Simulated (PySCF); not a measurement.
CH4N2OSi: results and run times by method

CH4N2OSi (SMILES N#C[SiH](N)O) has 9 atoms, and is taken here as neutral and with spin multiplicity 1. An NMR calculation at the B3LYP/pcSseg-2 level (243 basis functions) took 19 s in PySCF, on 1 thread of an Arm Neoverse V2. Every run below took under a minute.

Neighbour distances include: Si–O 1.66 Å, Si–N 1.71 Å, Si–C 1.87 Å, C–N 1.16 Å. NMR calculations, run with PySCF 2.14.0 (with in-house routines). Settings: density fitting. Hardware for each run: 1 thread of an Arm Neoverse V2.

Method  Basis                     Mean C shielding (ppm)  Mean H shielding (ppm)  HOMO–LUMO gap (eV)  Wall time  Notes
KT2     pcSseg-2 (243 functions)  64.9                    28.63                   5.28                26 s
PBE     pcSseg-2 (243 functions)  52.6                    28.69                   5.23                26 s
B3LYP   pcSseg-2 (243 functions)  50.1                    28.97                   7.12                19 s
PBE0    IGLO-III (224 functions)  53.7                    29.02                   7.60                17 s       also field gradients

On like hardware and at like settings, B3LYP/pcSseg-2 took about 0.75 times as long as PBE/pcSseg-2. A ratio under one can come from fewer iterations or a quieter host. No ratio to PBE/pcSseg-2 is drawn for PBE0/IGLO-III, since the runs differ in settings.

Each time is the wall time of a single run on a host shared with other jobs, which makes it rough. The results hold for the settings shown, and need not be converged.
